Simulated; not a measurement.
# Timings for InNH2Cl: PBE, MP2 and more

InNH2Cl has 5 atoms, and is taken here as neutral and with spin multiplicity 2. A run at the MP2/def2-TZVP level (130 basis functions) needed 6.3 s, on 1 thread of an Arm Neoverse V1.

Neighbour distances: In–Cl 2.38 Å, In–N 2.09 Å, In–H 1.72 Å, N–H 1.04 Å. Single points, run with an electronic-structure code. Settings: def2-TZVP (130 functions); unrestricted; core potential. Each run used 1 thread of an Arm Neoverse V1.

| Method | Energy (hartree) | Correlation energy (hartree) | Wall time | Notes |
| --- | --- | --- | --- | --- |
| PBE | −706.04346 | – | 7.5 s |  |
| HF | −704.35922 | – | 11 s |  |
| B3LYP | −706.38233 | – | 9.3 s |  |
| ωB97M-V | −706.19739 | – | 28 s |  |
| MP2 | −704.98989 | −0.63065 | 6.3 s | 10 frozen orbitals |

No ratio to PBE is drawn for B3LYP, ωB97M-V or MP2, because of searches for a lower state.

The MP2 run was launched with `dft run input.yaml --threads 1 --pin off --max-ram 3480MiB --events-out events.jsonl --progress --plain --runs-dir runs`.

Each time is the wall time of a single run on a shared host, where other jobs can slow it. The times of the program are those of a development build of December 2026. Unless noted, its times include a search for a lower state from other starts. The results hold for the settings shown, and need not be converged.
